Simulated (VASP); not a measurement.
# RbBi: results and run times by method

The system is a crystal of composition RbBi. A run at the r²SCAN level (2 atoms, 4×4×6 k mesh) needed 73 s in VASP, with 1 MPI rank on an Intel Xeon Platinum 8488C (Sapphire Rapids).

Cell: 2 atoms, space group P4/mmm, edges of 4.685, 4.685 and 3.859 Å, angles of 90°, 42.35 Å³ per atom. Single points with forces and stress, computed with VASP 6.6.1. Settings: no spin polarisation.
- LDA (plane waves to 500 eV with PAW (Bi_d, Rb_sv); 12×12×14 mesh): 1.9 min with 1 MPI rank on an Intel Xeon; no gap, pressure −2.5 GPa
- PBE (plane waves to 520 eV with PAW (Bi_d, Rb_sv); 6×6×7 mesh; also fields on a grid): 30 s with 1 MPI rank on an AMD EPYC 9R45 (Zen 5); no gap, pressure −0.4 GPa
- r²SCAN (plane waves to 520 eV with PAW (Bi_d, Rb_sv); 4×4×6 mesh): 73 s with 1 MPI rank on an Intel Xeon Platinum 8488C (Sapphire Rapids); no gap, pressure −1.1 GPa

No ratio to PBE is drawn for r²SCAN, since the runs differ in hardware and settings. The time of r²SCAN includes a first step with PBE, which took 16 s.

The starting cell is the same as above. Relaxation of cell and atoms, run with VASP 6.6.1. Settings: plane waves to 550 eV with PAW (Bi_d, Rb_sv); a 5×5×6 k mesh; no spin polarisation. r²SCAN took 15 min with 1 MPI rank on an Intel Xeon. Result: relaxed volume 40.84 Å³/atom, no gap.

The time of r²SCAN includes a first relaxation with PBE, which took 6.1 min.

Each step of the r²SCAN (single point) run was launched with `mpirun -np 1 vasp_std > vasp.out`.

Each time is the wall time of a single run on a shared host, where other jobs can slow it. Results belong to these settings; their convergence is not shown here.
